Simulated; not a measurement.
# What HF and r²SCAN cost for SnSiNH4F

SnSiNH4F (SMILES N[SiH2][Sn][F]) has 8 atoms, and is taken here as neutral and with spin multiplicity 1. A run at the r²SCAN-D4/def2-SVP level (92 basis functions) finished in 1.5 s, on 1 thread of an Intel Xeon 6975P-C (Granite Rapids). Every run below took under ten seconds.

Neighbour distances include: Sn–Si 2.64 Å, Sn–F 2.06 Å, Si–N 1.74 Å, Si–H 1.49 to 1.50 Å. Single points, run with an electronic-structure code. Each run used 1 thread of an Intel Xeon 6975P-C (Granite Rapids).
- r²SCAN-D4 (def2-SVP, 92 functions; no search from other starts; core potential): 1.5 s; energy −660.59199 hartree, HOMO–LUMO gap 1.78 eV
- HF (STO-3G, 50 functions): 0.97 s; energy −6402.97575 hartree

No cost ratio is given, since the runs differ in settings.

The r²SCAN-D4/def2-SVP run was launched with `dft run input.yaml --threads 1 --pin off --max-ram 2610MiB --events-out events.jsonl --progress --plain --runs-dir runs`.

Times are wall-clock times, each measured once on a host shared with other jobs, which makes it rough. The program was a development build of December 2026, and later builds may differ in speed. Unless noted, its times include a search for a lower state from other starts. The results hold for the settings shown, and need not be converged.
